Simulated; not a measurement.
# C3H8O2Si at 11 levels of theory: results, times and hardware

C3H8O2Si (SMILES CC(C)O[Si]O) has 14 atoms, and is taken here as neutral and with spin multiplicity 1. A run at the CCSD(T)/def2-TZVPP level (309 basis functions) needed 19 min, on 4 threads of an Arm Neoverse V2.

Neighbour distances include: Si–O 1.65 to 1.66 Å, C–O 1.43 Å, C–C 1.51 Å, O–H 0.96 Å. Single points, run with an electronic-structure code. Each run used 4 threads of an Arm Neoverse V2.

| Method | Basis | Energy (hartree) | Correlation energy (hartree) | HOMO–LUMO gap (eV) | Dipole (D) | Wall time | Notes |
| --- | --- | --- | --- | --- | --- | --- | --- |
| BLYP-D4 | def2-TZVPP (309 functions) | −559.19905 | – | 4.00 | – | 2.7 s |  |
| revPBE-D4 | def2-TZVPP (309 functions) | −559.14749 | – | 3.99 | – | 2.7 s |  |
| B97M-V | def2-TZVPP (309 functions) | −559.15010 | – | 4.39 | – | 12 s |  |
| r²SCAN-D4 | def2-TZVPP (309 functions) | −559.09188 | – | 4.29 | 2.37 | 6.5 s | also forces |
| HSE06-D4 | def2-TZVPP (309 functions) | −558.82240 | – | 5.15 | – | 4.3 s |  |
| LC-ωPBE | def2-TZVPP (309 functions) | −559.00714 | – | 10.75 | – | 3.3 s |  |
| PBE0-D4 | def2-TZVPP (309 functions) | −558.84361 | – | 5.93 | – | 4.0 s |  |
| PBE-QIDH | def2-TZVPP (309 functions) | −558.71395 | – | – | – | 8.5 s | 10 frozen orbitals |
| MP2 | def2-QZVPP (595 functions) | −558.31746 | −1.18175 | – | – | 40 s | 10 frozen orbitals |
| RPA@PBE | def2-TZVPP (309 functions) | −558.83110 | −1.78710 | – | – | 9.0 s | 10 frozen orbitals |
| CCSD(T) | def2-TZVPP (309 functions) | −558.30566 | −1.19207 | – | – | 19 min | 10 frozen orbitals |

With matching settings and hardware, PBE-QIDH/def2-TZVPP took about 3.1 times as long as BLYP-D4/def2-TZVPP, RPA@PBE/def2-TZVPP about 3.3 times and CCSD(T)/def2-TZVPP about 430 times. No ratio to BLYP-D4/def2-TZVPP is drawn for r²SCAN-D4/def2-TZVPP or MP2/def2-QZVPP, since the runs differ in settings.

The CCSD(T)/def2-TZVPP run was launched with `dft run in.yaml --threads 4 --pin off --events-out ev --progress --plain --max-ram 11315MiB`.

Each time is the wall time of a single run on a host shared with other jobs, which makes it rough. The times of the program are those of a development build of December 2026. Unless noted, its times include a search for a lower state from other starts. Results belong to these settings; their convergence is not shown here.
